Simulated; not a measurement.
# How long does r²SCAN take for CH6LiSi2?

CH6LiSi2 (SMILES [Li][SiH+][SiH2]C) has 10 atoms, and is taken here with a charge of +1 and with spin multiplicity 1. A run at the r²SCAN-D4/def2-SVP level (89 basis functions) finished in 1.8 s, on 2 threads of an Arm Neoverse V1. Every run below took under ten seconds.

Neighbour distances include: Si–Si 2.38 Å, Si–C 1.90 Å, Li–Si 2.62 Å, Si–H 1.47 to 1.49 Å. Single points, computed with an electronic-structure code. Hardware for each run: 2 threads of an Arm Neoverse V1.
- r²SCAN-D4 (def2-SVP, 89 functions; no search from other starts): 1.8 s; energy −627.65524 hartree
- HF (STO-3G, 34 functions): 0.12 s; energy −619.31420 hartree

No ratio is drawn from the two times, since the runs differ in settings.

The r²SCAN-D4/def2-SVP run was launched with `dft run input.yaml --threads 2 --pin off --max-ram 4350MiB --events-out events.jsonl --progress --plain --runs-dir runs`.

Each time is the wall time of a single run on a host shared with other jobs, which makes it rough. The times of the program are those of a development build of December 2026. Unless noted, its times include a search for a lower state from other starts. The results hold for the settings shown, and need not be converged.
